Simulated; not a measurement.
# How long does CCSD(T) take for C3H7F3OSi?

C3H7F3OSi (SMILES F[SiH2]CCOC(F)F) has 15 atoms, and is taken here as neutral and with spin multiplicity 1. A run at the CCSD(T)/def2-SVP level (151 basis functions) finished in 58 s, on 4 threads of an Arm Neoverse V1. Every run below took under a minute.

Neighbour distances include: Si–F 1.65 Å, Si–C 1.89 Å, C–F 1.35 to 1.37 Å, C–O 1.37 to 1.43 Å. Single points, computed with an electronic-structure code. Each one ran with 4 threads of an Arm Neoverse V1.

| Method | Basis | Energy (hartree) | Correlation energy (hartree) | Wall time | Notes |
| --- | --- | --- | --- | --- | --- |
| MP2 | def2-TZVPP (357 functions) | −781.69226 | −1.60946 | 11 s | 12 frozen orbitals |
| CCSD(T) | def2-SVP (151 functions) | −780.71011 | −1.33349 | 58 s | 12 frozen orbitals |

No ratio is drawn from the two times, since the runs differ in settings.

Another geometry was used too. Neighbour distances include: Si–F 1.62 Å, Si–C 1.90 Å, C–F 1.34 to 1.36 Å, C–O 1.34 to 1.43 Å. Single point, computed with an electronic-structure code. Settings: def2-SVP (151 functions); no search from other starts. r²SCAN-D4 took 2.2 s on 4 threads of an Arm Neoverse V1. Result: energy −782.10548 hartree.

The CCSD(T)/def2-SVP run was launched with `dft run input.yaml --threads 4 --pin off --max-ram 7830MiB --events-out events.jsonl --progress --plain --runs-dir runs`.

Each time is the wall time of a single run on a shared host, where other jobs can slow it. The program was a development build of December 2026, and later builds may differ in speed. Unless noted, its times include a search for a lower state from other starts. Results belong to these settings; their convergence is not shown here.
